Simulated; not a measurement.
# The cost of calculations on ZnAl48N48

The system is a supercell of composition ZnAl48N48. A run at the HSE06 level (97 atoms, 1×1×1 shifted k mesh) finished in 87 s, on 8 threads of an Intel Xeon 6975P-C (Granite Rapids), building on an earlier run.

Cell: 97 atoms, edges of 10.842, 10.842 and 10.035 Å, angles of 90°, 90° and 120°, 10.53 Å³ per atom. Single points with forces, run with an electronic-structure code. Settings: no spin polarisation. Hardware for each run: 8 threads of an Intel Xeon 6975P-C (Granite Rapids).

| Method | Basis | k mesh | Gap (eV) | Largest force (eV/Å) | Wall time | Notes |
| --- | --- | --- | --- | --- | --- | --- |
| PBE | PAW (an earlier set), 420 eV | 2×2×2 shifted | 1.95 | 0.035 | 23 s | started from an earlier run; also populations and analysis of states |
| r²SCAN | PAW (an earlier set), 500 eV | 1×1×1 shifted | 2.50 | 0.234 | 12 s |  |
| HSE06 | PAW (an earlier set), 420 eV | 1×1×1 shifted | 3.00 | 0.365 | 87 s | started from an earlier run; also populations and analysis of states |

No ratio to PBE is drawn for r²SCAN or HSE06, since the runs differ in settings.

The HSE06 run was launched with `dft run input.yaml --threads 8 --pin off --max-ram 18841MiB --backend cpu --events-out ev --progress --plain --runs-dir out`.

Times are wall-clock times, each measured once on a shared host, where other jobs can slow it. The program was a development build of December 2026, and later builds may differ in speed. Gaps lie between the cell's highest filled and lowest empty level on the k mesh. Results belong to these settings; their convergence is not shown here.
